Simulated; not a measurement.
The cost of calculations on COS2

COS2 (SMILES O=S=C=S) has 4 atoms, and is taken here as neutral and with spin multiplicity 1. A geometry optimisation at the B3LYP-D4/def2-TZVPP level (146 basis functions) took 5.2 s, on 4 threads of an Intel Xeon 6975P-C (Granite Rapids). Every run below took under a minute.

Neighbour distances at the start: S–O 1.53 Å, C–S 1.57 to 1.65 Å. Geometry optimisations, run with an electronic-structure code.

Method     Basis                       Energy (hartree)  Dipole (D)  Wall time  Hardware
PBE-D4     def2-SVP (64 functions)     −908.82949        2.95        7.7 s      2 threads, virtual AMD Turin (Zen 5)
r²SCAN-D4  def2-TZVPP (146 functions)  −909.60105        3.11        8.7 s      4 threads, Intel Xeon 6975P-C (Granite Rapids)
HF         6-31G* (68 functions)       −907.61737        3.93        7.5 s      2 threads, virtual AMD Turin (Zen 5)
B3LYP-D4   def2-TZVPP (146 functions)  −909.74264        3.33        5.2 s      4 threads, Intel Xeon 6975P-C (Granite Rapids)
PBE0-D4    def2-TZVPP (146 functions)  −909.30286        3.25        13 s       4 threads, AMD EPYC 7R13 (Zen 3)

No ratio to PBE-D4/def2-SVP is drawn for r²SCAN-D4/def2-TZVPP, B3LYP-D4/def2-TZVPP or PBE0-D4/def2-TZVPP, since the runs differ in hardware and settings.

The B3LYP-D4/def2-TZVPP run was launched with:
    dft run input.yaml --threads 4 --pin off --max-ram 10240MiB --backend cpu --events-out ev --progress --plain --runs-dir out

Times are wall-clock times, each measured once on a host shared with other jobs, which makes it rough. The times of the program are those of a development build of December 2026. Unless noted, its times include a search for a lower state from other starts. Results belong to these settings; their convergence is not shown here.
